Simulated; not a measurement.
# Timings for C4H6BNO2: HF and r²SCAN

C4H6BNO2 (SMILES CB1OCC(C#N)O1) has 14 atoms, and is taken here as neutral and with spin multiplicity 1. A run at the r²SCAN-D4/def2-SVP level (142 basis functions) needed 1.9 s, on 4 threads of an Arm Neoverse V1. Every run below took under ten seconds.

Neighbour distances include: C–O 1.41 Å, C–N 1.14 Å, B–O 1.37 Å, C–C 1.45 to 1.56 Å. Single points, run with an electronic-structure code. Each run used 4 threads of an Arm Neoverse V1.

| Method | Basis | Energy (hartree) | Wall time | Notes |
| --- | --- | --- | --- | --- |
| r²SCAN-D4 | def2-SVP (142 functions) | −385.65791 | 1.9 s | no search from other starts |
| HF | STO-3G (46 functions) | −379.04418 | 0.20 s |  |

No ratio is drawn from the two times, since the runs differ in settings.

The r²SCAN-D4/def2-SVP run was launched with `dft run input.yaml --threads 4 --pin off --max-ram 7830MiB --events-out events.jsonl --progress --plain --runs-dir runs`.

Times are wall-clock times, each measured once on a host shared with other jobs, which makes it rough. The times of the program are those of a development build of December 2026. Unless noted, its times include a search for a lower state from other starts. Results belong to these settings; their convergence is not shown here.
